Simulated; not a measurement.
# Si4PH11: results and run times by method

Si4PH11 (SMILES [SiH3][SiH2]P([SiH3])[SiH3]) has 16 atoms, and is taken here as neutral and with spin multiplicity 1. A run at the MP2/def2-TZVPP level (364 basis functions) took 7.8 s, on 4 threads of an Arm Neoverse V2. Every run below took under a minute.

Neighbour distances: Si–P 2.27 to 2.28 Å, Si–Si 2.36 Å, Si–H 1.50 to 1.51 Å. Single points, run with an electronic-structure code. Each one ran with 4 threads of an Arm Neoverse V2.

| Method | Basis | Energy (hartree) | Correlation energy (hartree) | Wall time | Notes |
| --- | --- | --- | --- | --- | --- |
| MP2 | def2-TZVPP (364 functions) | −1503.60684 | −0.67235 | 7.8 s | 25 frozen orbitals |
| CCSD(T) | def2-SVP (145 functions) | −1503.05822 | −0.65232 | 10 s | 25 frozen orbitals |

No ratio is drawn from the two times, since the runs differ in settings.

Another geometry was used too. Neighbour distances: Si–P 2.22 to 2.23 Å, Si–Si 2.32 Å, Si–H 1.46 to 1.47 Å. Single point, run with an electronic-structure code. Settings: def2-SVP (145 functions); no search from other starts. r²SCAN-D4 took 1.8 s on 4 threads of an Arm Neoverse V2. Result: energy −1505.33466 hartree.

The MP2/def2-TZVPP run was launched with `dft run input.yaml --threads 4 --pin off --max-ram 7830MiB --events-out events.jsonl --progress --plain --runs-dir runs`.

Each time is the wall time of a single run on a shared host, where other jobs can slow it. The times of the program are those of a development build of December 2026. Unless noted, its times include a search for a lower state from other starts. The results hold for the settings shown, and need not be converged.
